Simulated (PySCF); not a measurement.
# What PW91 and PBE0 cost for C5H9FO2

C5H9FO2 (SMILES CCC1COC(F)O1) has 17 atoms, and is taken here as neutral and with spin multiplicity 1. A TDDFT calculation at the PBE0/def2-SVPD level (241 basis functions) finished in 46 s in PySCF, on 1 thread of an Intel Xeon Platinum 8559C (Emerald Rapids). Every run below took under a minute.

Neighbour distances: C–F 1.40 Å, C–O 1.36 to 1.44 Å, C–C 1.52 to 1.55 Å, C–H 1.09 to 1.10 Å. TDDFT calculations with polarisability, run with PySCF 2.14.0 (with in-house routines). Settings: def2-SVPD (241 functions); density fitting. Hardware for each run: 1 thread of an Intel Xeon Platinum 8559C (Emerald Rapids).

| Method | Lowest singlet excitation (eV) | HOMO–LUMO gap (eV) | Wall time | Notes |
| --- | --- | --- | --- | --- |
| PW91 | 6.38 | 6.35 | 58 s | 6 singlets |
| PBE0 | 7.75 | 8.82 | 46 s | 6 singlets and 2 triplets |

No ratio is drawn from the two times, since the runs differ in settings.

Each time is the wall time of a single run on a host shared with other jobs, which makes it rough. The results hold for the settings shown, and need not be converged.
